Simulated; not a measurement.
How long does r²SCAN take for CHFGeO?

CHFGeO has 5 atoms, and is taken here with a charge of +1 and with spin multiplicity 2. A run at the r²SCAN-D4/def2-SVP level (79 basis functions) finished in 5.4 s, on 1 thread of an Intel Xeon at 2.5 GHz (Skylake/Cascade Lake).

Neighbour distances: Ge–F 1.75 Å, Ge–C 2.27 Å, C–O 1.20 Å, O–H 1.00 Å. Single points, run with an electronic-structure code. Settings: unrestricted. Each run used 1 thread of an Intel Xeon at 2.5 GHz (Skylake/Cascade Lake).

Method     Basis                    Energy (hartree)  Wall time  Notes
r²SCAN-D4  def2-SVP (79 functions)  −2289.87425       5.4 s      no search from other starts
HF         STO-3G (34 functions)    −2261.32647       1.7 s

No ratio is drawn from the two times, since the runs differ in settings.

The r²SCAN-D4/def2-SVP run was launched with:
    dft run input.yaml --threads 1 --pin off --max-ram 2610MiB --events-out events.jsonl --progress --plain --runs-dir runs

Times are wall-clock times, each measured once on a shared host, where other jobs can slow it. The times of the program are those of a development build of December 2026. Unless noted, its times include a search for a lower state from other starts. Results belong to these settings; their convergence is not shown here.
